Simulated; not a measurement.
# How long does CCSD(T) take for C2H2F6OTi?

C2H2F6OTi has 12 atoms, and is taken here with a charge of +1 and with spin multiplicity 2. A run at the CCSD(T)/def2-TZVPP level (371 basis functions) took 5.5 min, on one NVIDIA H100 GPU and 4 threads of an AMD EPYC 7R13 (Zen 3). Every run below took under ten minutes.

Neighbour distances include: Ti–F 1.75 Å, Ti–O 1.76 Å, C–F 1.33 to 1.34 Å, C–O 1.38 Å. Single points, computed with an electronic-structure code. Settings: unrestricted. Each one ran with one NVIDIA H100 GPU and 4 threads of an AMD EPYC 7R13 (Zen 3).

| Method | Basis | Energy (hartree) | Correlation energy (hartree) | Wall time | Notes |
| --- | --- | --- | --- | --- | --- |
| PBE-D4 | def2-TZVPP (371 functions) | −1600.45432 | – | 17 s |  |
| r²SCAN-D4 | def2-TZVPP (371 functions) | −1601.04113 | – | 17 s |  |
| B3LYP-D4 | def2-TZVPP (371 functions) | −1601.38712 | – | 18 s |  |
| PBE0-D4 | def2-TZVPP (371 functions) | −1600.42308 | – | 14 s |  |
| ωB97M-V | def2-TZVPP (371 functions) | −1601.10149 | – | 26 s |  |
| B2PLYP | def2-TZVPP (371 functions) | −1600.76472 | – | 22 s | 14 frozen orbitals |
| MP2 | def2-QZVPP (666 functions) | −1599.68476 | −2.64119 | 19 s | 14 frozen orbitals |
| CCSD(T) | def2-TZVPP (371 functions) | −1599.53412 | −2.54016 | 5.5 min | 14 frozen orbitals |

No ratio to PBE-D4/def2-TZVPP is drawn for the higher levels, because of different settings or searches for a lower state.

The CCSD(T)/def2-TZVPP run was launched with `dft run in.yaml --threads 4 --pin off --events-out ev --progress --plain --max-ram 66560MiB --backend cuda --devices 0, --max-vram 37GiB`.

Each time is the wall time of a single run on a host shared with other jobs, which makes it rough. Other jobs may have used the GPU too. The program was a development build of December 2026, and later builds may differ in speed. Unless noted, its times include a search for a lower state from other starts. Results belong to these settings; their convergence is not shown here.
